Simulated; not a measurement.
# Sr3: results and run times by method

Sr3 has 3 atoms, and is taken here as neutral and with spin multiplicity 3, which need not be its ground state. A run at the CCSD(T)/def2-TZVPP level (120 basis functions) finished in 23 s, on 4 threads of an Arm Neoverse V1, building on an earlier run.

Neighbour distances: Sr–Sr 3.85 to 4.19 Å. Single points, run with an electronic-structure code. Settings: unrestricted; no search from other starts. Each run used 4 threads of an Arm Neoverse V1.

| Method | Basis | Energy (hartree) | Correlation energy (hartree) | Wall time | Notes |
| --- | --- | --- | --- | --- | --- |
| PBE | def2-TZVP (99 functions) | −92.06166 | – | 2.9 s | core potential; started from an earlier run |
| r²SCAN | def2-TZVP (99 functions) | −92.08538 | – | 13 s | core potential; started from an earlier run |
| HF | STO-3G (66 functions) | −9297.25142 | – | 1.8 s |  |
| CAM-B3LYP | def2-TZVP (99 functions) | −91.94795 | – | 6.0 s | core potential; started from an earlier run |
| HSE06 | def2-TZVP (99 functions) | −92.03614 | – | 5.0 s | core potential; started from an earlier run |
| ωB97M-V | def2-TZVP (99 functions) | −91.84872 | – | 30 s | core potential; started from an earlier run |
| PBE-QIDH | def2-TZVP (99 functions) | −91.87041 | – | 4.7 s | no frozen orbitals; core potential; started from an earlier run |
| MP2 | def2-TZVP (99 functions) | −91.50340 | −0.48019 | 0.95 s | no frozen orbitals; core potential; started from an earlier run |
| RPA@PBE | def2-TZVP (99 functions) | −91.78227 | −0.79209 | 3.3 s | no frozen orbitals; core potential; started from an earlier run |
| CCSD(T) | def2-TZVPP (120 functions) | −91.70758 | −0.68429 | 23 s | no frozen orbitals; core potential; started from an earlier run |

No ratio to PBE/def2-TZVP is drawn for the higher levels, because of different settings or a start from an earlier run. ⟨S²⟩ of the unrestricted determinant reaches 2.88, against 2.00 for a pure spin state. The T1 diagnostic reaches 0.074, so coupled cluster is less dependable here than usual.

The CCSD(T)/def2-TZVPP run was launched with `dft run in.yaml --threads 4 --pin off --events-out ev --progress --plain --max-ram 3916MiB`.

Each time is the wall time of a single run on a shared host, where other jobs can slow it. The program was a development build of December 2026, and later builds may differ in speed. Results belong to these settings; their convergence is not shown here.
